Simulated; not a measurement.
How long does CCSD(T) take for C2H7BOSi?

C2H7BOSi (SMILES C=C(O)B[SiH3]) has 12 atoms, and is taken here as neutral and with spin multiplicity 1. A run at the CCSD(T)/def2-TZVPP level (264 basis functions) needed 2.4 min, on 4 threads of an Arm Neoverse V1.

Neighbour distances include: B–Si 2.02 Å, C–O 1.36 Å, C–C 1.35 Å, B–C 1.54 Å. Single points, computed with an electronic-structure code. Each one ran with 4 threads of an Arm Neoverse V1.

Method     Basis                       Energy (hartree)  Correlation energy (hartree)  HOMO–LUMO gap (eV)  Dipole (D)  Wall time  Notes
PBE-D4     def2-TZVPP (264 functions)  −469.64087        –                             2.64                0.34        2.8 s      also forces
r²SCAN-D4  def2-TZVPP (264 functions)  −469.88651        –                             3.01                0.41        4.7 s      also forces
B3LYP-D4   def2-TZVPP (264 functions)  −470.06590        –                             4.27                0.49        4.5 s      also forces
PBE0-D4    def2-TZVPP (264 functions)  −469.68451        –                             4.65                –           2.8 s
ωB97X-V    def2-TZVPP (264 functions)  −469.91521        –                             9.02                –           7.5 s
B2PLYP     def2-TZVPP (264 functions)  −469.74395        –                             –                   –           6.0 s      9 frozen orbitals
MP2        def2-QZVPP (508 functions)  −469.18010        −0.84111                      –                   –           25 s       9 frozen orbitals
CCSD(T)    def2-TZVPP (264 functions)  −469.19400        −0.87218                      –                   –           2.4 min    9 frozen orbitals

With matching settings and hardware, r²SCAN-D4/def2-TZVPP took about 1.7 times as long as PBE-D4/def2-TZVPP, and B3LYP-D4/def2-TZVPP about 1.6 times. No ratio to PBE-D4/def2-TZVPP is drawn for the other higher levels, since the runs differ in settings.

The CCSD(T)/def2-TZVPP run was launched with:
    dft run in.yaml --threads 4 --pin off --events-out ev --progress --plain --max-ram 10444MiB

Times are wall-clock times, each measured once on a shared host, where other jobs can slow it. The times of the program are those of a development build of December 2026. Unless noted, its times include a search for a lower state from other starts. The results hold for the settings shown, and need not be converged.
